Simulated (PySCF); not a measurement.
# C5H6ClN: results and run times by method

C5H6ClN (SMILES CC(Cl)C=CC#N) has 13 atoms, and is taken here as neutral and with spin multiplicity 1. An NMR calculation at the PBE0/pcSseg-1 level (156 basis functions) took 21 s in PySCF, on 1 thread of an Arm Neoverse V1. Every run below took under a minute.

Neighbour distances: C–Cl 1.81 Å, C–N 1.15 Å, C–C 1.33 to 1.52 Å, C–H 1.08 to 1.09 Å. NMR calculations, computed with PySCF 2.14.0 (with in-house routines). Settings: pcSseg-1 (156 functions); density fitting. Each one ran with 1 thread of an Arm Neoverse V1.
- PBE0 (also field gradients and fields on a grid): 21 s; mean C shielding 90.2 ppm, mean H shielding 28.15 ppm, HOMO–LUMO gap 6.35 eV
- ωB97X: 20 s; mean C shielding 92.9 ppm, mean H shielding 28.27 ppm, HOMO–LUMO gap 10.77 eV

No cost ratio is given, since the runs differ in settings.

Each time is the wall time of a single run on a host shared with other jobs, which makes it rough. The results hold for the settings shown, and need not be converged.
